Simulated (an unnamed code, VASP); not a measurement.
# CsTl2H3 at 2 levels of theory: results, times and hardware

The system is a crystal of composition CsTl2H3. A relaxation of cell and atoms at the r²SCAN+rVV10 level (6 atoms, 8×8×8 k mesh) took 4.3 h in VASP, with 1 MPI rank on an AMD EPYC (Zen 5).

Starting cell: 6 atoms, space group Immm, edges of 6.599 Å, angles of 145.4°, 130.6° and 61.7°, 20.44 Å³ per atom. Relaxation of cell and atoms, run with VASP 6.6.1. Settings: plane waves to 550 eV with PAW (Cs_sv, H, Tl_d); an 8×8×8 k mesh; no spin polarisation. r²SCAN+rVV10 took 4.3 h with 1 MPI rank on an AMD EPYC (Zen 5). Result: relaxed volume 21.44 Å³/atom, no gap.

The time of r²SCAN+rVV10 includes a first relaxation with PBE, which took 39 min.

Starting cell: 6 atoms, space group Immm, edges of 6.956 Å, angles of 146.1°, 131.3° and 60.6°, 23.27 Å³ per atom. Relaxation of cell and atoms, computed with the unnamed code. Settings: plane waves to 420 eV with PAW; a 12×12×12 k mesh; no spin polarisation. PBE result: relaxed volume 23.43 Å³/atom, no gap.

Each step of the r²SCAN+rVV10 run was launched with `mpirun -np 1 vasp_std > vasp.out`.

Each time is the wall time of a single run on a shared host, where other jobs can slow it. The unnamed code was a development build of December 2026. The results hold for the settings shown, and need not be converged.
